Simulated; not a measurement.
# LiZrRh2 at 2 levels of theory: results, times and hardware

The system is a crystal of composition LiZrRh2. A relaxation of cell and atoms at the r²SCAN level (4 atoms, 14×14×14 k mesh) finished in 1.7 min, on 1 thread of an Arm Neoverse V1. Every run below took under five minutes.

Starting cell: 4 atoms, space group Fm-3m, edges of 4.404 Å, angles of 60°, 15.10 Å³ per atom. Relaxations of cell and atoms, computed with an electronic-structure code. Settings: a 14×14×14 k mesh; no spin polarisation. Each run used 1 thread of an Arm Neoverse V1.
- PBE (plane waves to 420 eV with PAW): 45 s; relaxed volume 15.37 Å³/atom, no gap
- r²SCAN (plane waves to 500 eV with PAW): 1.7 min; relaxed volume 15.08 Å³/atom, no gap

No cost ratio is given, since the runs differ in settings.

The r²SCAN run was launched with `dft run input.yaml --threads 1 --pin off --max-ram 2560MiB --backend cpu --events-out ev --progress --plain --runs-dir out`.

Each time is the wall time of a single run on a host shared with other jobs, which makes it rough. The times of the program are those of a development build of December 2026. Results belong to these settings; their convergence is not shown here.
